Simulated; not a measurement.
# The cost of calculations on Hg4Te4

Hg4Te4 has 8 atoms, and is taken here with a charge of −1 and with spin multiplicity 2. A run at the B2PLYP/def2-SVP level (232 basis functions) took 53 s, on 4 threads of an Arm Neoverse V2, building on an earlier run. Every run below took under a minute.

Neighbour distances: Hg–Te 2.92 Å. Single points, run with an electronic-structure code. Settings: def2-SVP (232 functions); unrestricted; no search from other starts; core potential. Each run used 4 threads of an Arm Neoverse V2.

| Method | Energy (hartree) | Wall time | Notes |
| --- | --- | --- | --- |
| PBE-D4 | −1686.45364 | 14 s | started from an earlier run |
| PBE0-D4 | −1686.35217 | 30 s |  |
| B2PLYP | −1684.29694 | 53 s | 16 frozen orbitals; started from an earlier run |

No ratio to PBE-D4 is drawn for PBE0-D4 or B2PLYP, because of different settings or a start from an earlier run.

The B2PLYP run was launched with `dft run in.yaml --threads 4 --pin off --events-out ev --progress --plain --max-ram 6963MiB`.

Each time is the wall time of a single run on a host shared with other jobs, which makes it rough. The times of the program are those of a development build of December 2026. The results hold for the settings shown, and need not be converged.
